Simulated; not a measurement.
# How long does r²SCAN take for BeCd3S4?

The system is a crystal of composition BeCd3S4. A run at the r²SCAN level (8 atoms, 8×8×8 k mesh) finished in 85 s, on 1 thread of an Intel Xeon Platinum 8259CL (Cascade Lake). Every run below took under ten minutes.

Cell: 8 atoms, space group I-42m, edges of 6.887 Å, angles of 131.4°, 131.4° and 71.2°, 22.49 Å³ per atom. Single points with forces and stress, run with an electronic-structure code. Settings: an 8×8×8 k mesh; no spin polarisation. Hardware for each run: 1 thread of an Intel Xeon Platinum 8259CL (Cascade Lake).

| Method | Basis | Gap (eV) | Pressure (GPa) | Largest force (eV/Å) | Wall time | Notes |
| --- | --- | --- | --- | --- | --- | --- |
| PBE | PAW, 420 eV | 1.62 | 0.0 | 0.000 | 5.4 min | also bands on a path, DOS, Bader charges and populations |
| r²SCAN | PAW, 500 eV | 2.08 | −1.3 | 0.106 | 85 s |  |

No ratio is drawn from the two times, since the runs differ in settings.

The r²SCAN run was launched with `dft run input.yaml --threads 1 --pin off --max-ram 2560MiB --backend cpu --events-out ev --progress --plain --runs-dir out`.

Each time is the wall time of a single run on a host shared with other jobs, which makes it rough. The program was a development build of December 2026, and later builds may differ in speed. Gaps are read on the k mesh, which can miss the band edges. Results belong to these settings; their convergence is not shown here.
